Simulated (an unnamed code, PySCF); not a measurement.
How long does CCSD(T) take for CH3FOSi?

CH3FOSi (SMILES O=C[SiH2]F) has 7 atoms, and is taken here as neutral and with spin multiplicity 1. A run at the CCSD(T)/def2-TZVPP level (177 basis functions) needed 33 s in the unnamed code, on 2 threads of an AMD EPYC 7B13 (Zen 3).

Neighbour distances include: Si–F 1.60 Å, Si–C 1.92 Å, C–O 1.21 Å, Si–H 1.48 Å. Single points, computed with the unnamed code. Hardware for each run: 2 threads of an AMD EPYC 7B13 (Zen 3).

Method      Basis                       Energy (hartree)  Correlation energy (hartree)  HOMO–LUMO gap (eV)  Dipole (D)  Wall time  Notes
LDA         def2-TZVPP (177 functions)  −501.89650        –                             2.65                –           0.85 s
BLYP-D4     def2-TZVPP (177 functions)  −504.58100        –                             2.85                –           1.4 s
B97M-V      def2-TZVPP (177 functions)  −504.46763        –                             3.46                –           6.0 s
r²SCAN-D4   def2-TZVPP (177 functions)  −504.47450        –                             3.24                0.94        3.1 s      also forces
HSE06-D4    def2-TZVPP (177 functions)  −504.24105        –                             4.63                –           2.0 s
PBE0-D4     def2-TZVPP (177 functions)  −504.25740        –                             5.43                –           1.8 s
r²SCAN0-D4  def2-TZVPP (177 functions)  −504.43861        –                             5.73                –           3.0 s
PBE-QIDH    def2-TZVPP (177 functions)  −504.14089        –                             –                   –           3.4 s      8 frozen orbitals
MP2         def2-QZVPP (331 functions)  −503.82753        −0.81584                      –                   –           12 s       8 frozen orbitals
RPA@PBE     def2-TZVPP (177 functions)  −504.13814        −1.20056                      –                   –           3.1 s      8 frozen orbitals
CCSD(T)     def2-TZVPP (177 functions)  −503.79598        −0.80374                      –                   –           33 s       8 frozen orbitals

On like hardware and at like settings, PBE-QIDH/def2-TZVPP took about 2.5 times as long as BLYP-D4/def2-TZVPP, RPA@PBE/def2-TZVPP about 2.2 times and CCSD(T)/def2-TZVPP about 24 times. No ratio to BLYP-D4/def2-TZVPP is drawn for r²SCAN-D4/def2-TZVPP or MP2/def2-QZVPP, since the runs differ in settings.

Another geometry was used too. Neighbour distances include: Si–F 1.63 Å, Si–C 1.92 Å, C–O 1.21 Å, Si–H 1.49 Å. NMR calculation, computed with PySCF 2.14.0 (with in-house routines). Settings: pcSseg-2 (193 functions); density fitting; PBE0. Result: mean C shielding −71.0 ppm, mean H shielding 23.90 ppm, HOMO–LUMO gap 5.43 eV.

The CCSD(T)/def2-TZVPP run was launched with:
    dft run in.yaml --threads 2 --pin off --events-out ev --progress --plain --max-ram 4352MiB

Times are wall-clock times, each measured once on a shared host, where other jobs can slow it. The times of the unnamed code are those of a development build of December 2026. Unless noted, its times include a search for a lower state from other starts. The results hold for the settings shown, and need not be converged.
